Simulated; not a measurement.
C2H6BO: results and run times by method

C2H6BO has 10 atoms, and is taken here with a charge of +1 and with spin multiplicity 1. A run at the CCSD(T)/def2-TZVPP level (208 basis functions) took 73 s, on 2 threads of an Arm Neoverse V2. Every run below took under five minutes.

Neighbour distances include: C–O 1.27 Å, C–C 1.42 Å, B–C 1.61 Å, O–H 0.98 Å. Single points, run with an electronic-structure code. Settings: def2-TZVPP (208 functions). Each one ran with 2 threads of an Arm Neoverse V2.

Method     Energy (hartree)  Correlation energy (hartree)  HOMO–LUMO gap (eV)  Wall time  Notes
PBE-D4     −179.41239        –                             –                   1.9 s
r²SCAN-D4  −179.53850        –                             –                   3.8 s
B3LYP-D4   −179.66152        –                             –                   2.2 s
PBE0-D4    −179.43040        –                             7.03                2.5 s
ωB97M-V    −179.56004        –                             –                   8.0 s
CCSD(T)    −179.26683        −0.70776                      –                   73 s       4 frozen orbitals

On like hardware and at like settings, r²SCAN-D4 took about 2.0 times as long as PBE-D4, ωB97M-V about 4.1 times and CCSD(T) about 37 times.

The CCSD(T) run was launched with:
    dft run in.yaml --threads 2 --pin off --events-out ev --progress --plain --max-ram 4352MiB

Each time is the wall time of a single run on a shared host, where other jobs can slow it. The program was a development build of December 2026, and later builds may differ in speed. Unless noted, its times include a search for a lower state from other starts. The results hold for the settings shown, and need not be converged.
